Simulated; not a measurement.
# How long does HSE06 take for Nb2Cd30Te32?

The system is a supercell of composition Nb2Cd30Te32. A run at the HSE06 level (64 atoms, 1×1×1 shifted k mesh) took 2.6 min, on one NVIDIA H100 GPU and 4 threads of an AMD EPYC 7R13 (Zen 3).

Cell: 64 atoms, edges of 12.979 Å, angles of 90°, 34.16 Å³ per atom. Single point with forces, populations and analysis of states, computed with an electronic-structure code. Settings: plane waves to 420 eV with PAW; a 1×1×1 shifted k mesh; no spin polarisation; symmetry off. HSE06 took 2.6 min on one NVIDIA H100 GPU and 4 threads of an AMD EPYC 7R13 (Zen 3). Result: gap 1.47 eV, largest force 0.352 eV/Å.

Starting cell: 64 atoms, edges of 12.979 Å, angles of 90°, 34.16 Å³ per atom. Its atoms' positions may differ from those above. Relaxation of the atoms, computed with an electronic-structure code. Further output: populations. Settings: plane waves to 420 eV with PAW; a 1×1×1 shifted k mesh; no spin polarisation; symmetry off. PBEsol took 55 s on one NVIDIA H100 GPU and 4 threads of an AMD EPYC 7R13 (Zen 3). Result: gap 0.59 eV.

The HSE06 run was launched with `dft run in.yaml --threads 4 --pin off --max-ram 42750MiB --runs-dir r --events-out ev --progress --plain --backend cuda --devices 0, --max-vram 37GiB`.

Each time is the wall time of a single run on a host shared with other jobs, which makes it rough. Other jobs may have used the GPU too. The times of the program are those of a development build of December 2026. Gaps lie between the cell's highest filled and lowest empty level on the k mesh. Results belong to these settings; their convergence is not shown here.
